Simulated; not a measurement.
What PBE and CCSD cost for SiHBrF2

SiHBrF2 has 5 atoms, and is taken here with a charge of −1 and with spin multiplicity 2. A run at the CCSD/def2-SVPD level (119 basis functions) needed 5.1 min, on 1 thread of an Arm Neoverse V1. Every run below took under ten minutes.

Neighbour distances: Si–Br 2.18 Å, Si–F 1.58 Å, Si–H 1.47 Å. Single points, computed with an electronic-structure code. Settings: unrestricted. Each run used 1 thread of an Arm Neoverse V1.

Method  Basis                      Energy (hartree)  Correlation energy (hartree)  Wall time  Notes
PBE     def2-SVPD (119 functions)  −3062.79396       –                             27 s
revPBE  def2-SVPD (119 functions)  −3063.16190       –                             33 s
r²SCAN  def2-SVPD (119 functions)  −3063.39697       –                             1.8 min
HF      def2-SVPD (119 functions)  −3060.36035       –                             46 s
B3LYP   6-31G* (86 functions)      −3063.73223       –                             31 s
MP2     def2-SVPD (119 functions)  −3061.09274       −0.73238                      34 s       16 frozen orbitals
CCSD    def2-SVPD (119 functions)  −3061.10689       −0.74654                      5.1 min    16 frozen orbitals

No ratio to PBE/def2-SVPD is drawn for the higher levels, because of different settings or searches for a lower state. The highest filled level lies above zero in at least one run, where the extra charge is then held only by the finite basis. MP2/def2-SVPD gives 98 % of the correlation energy of CCSD/def2-SVPD.

The CCSD/def2-SVPD run was launched with:
    dft run run.yaml --threads 1 --pin off --max-ram 2610MiB --events-out events.jsonl --progress --plain --runs-dir runs

Each time is the wall time of a single run on a host shared with other jobs, which makes it rough. The program was a development build of December 2026, and later builds may differ in speed. Unless noted, its times include a search for a lower state from other starts. The results hold for the settings shown, and need not be converged.
